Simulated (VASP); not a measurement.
# Hg: results and run times by method

The system is a crystal of composition Hg. A run at the r²SCAN level (2 atoms, 14×14×14 k mesh) took 5.0 min in VASP, with 1 MPI rank on an AMD EPYC 9R45 (Zen 5). Every run below took under ten minutes.

Starting cell: 2 atoms, space group Fd-3m, edges of 4.412 Å, angles of 60°, 30.37 Å³ per atom. Relaxations of cell and atoms, run with VASP 6.6.1. Settings: no spin polarisation.

| Method | Basis | k mesh | Relaxed volume (Å³/atom) | Gap (eV) | Wall time | Hardware |
| --- | --- | --- | --- | --- | --- | --- |
| LDA | PAW (Hg), 600 eV | 6×6×6 | 34.14 | none | 16 s | 1 MPI rank, Intel Xeon 6975P-C (Granite Rapids) |
| PBEsol | PAW (Hg), 500 eV | 7×7×7 | 37.21 | none | 41 s | 1 MPI rank, Intel Xeon Platinum 8559C (Emerald Rapids) |

No ratio is drawn from the two times, since the runs differ in hardware and settings.

Another cell: 2 atoms, space group Fd-3m, edges of 4.789 Å, angles of 60°, 38.82 Å³ per atom. Single point with fields on a grid, computed with VASP 6.6.1. Settings: plane waves to 520 eV with PAW (Hg); a 14×14×14 k mesh; no spin polarisation. r²SCAN took 5.0 min with 1 MPI rank on an AMD EPYC 9R45 (Zen 5). Result: no gap, pressure 0.2 GPa.

The time of r²SCAN includes a first step with PBE, which took 44 s.

Each step of the r²SCAN run was launched with `mpirun -np 1 vasp_std > vasp.out`.

Times are wall-clock times, each measured once on a host shared with other jobs, which makes it rough. Results belong to these settings; their convergence is not shown here.
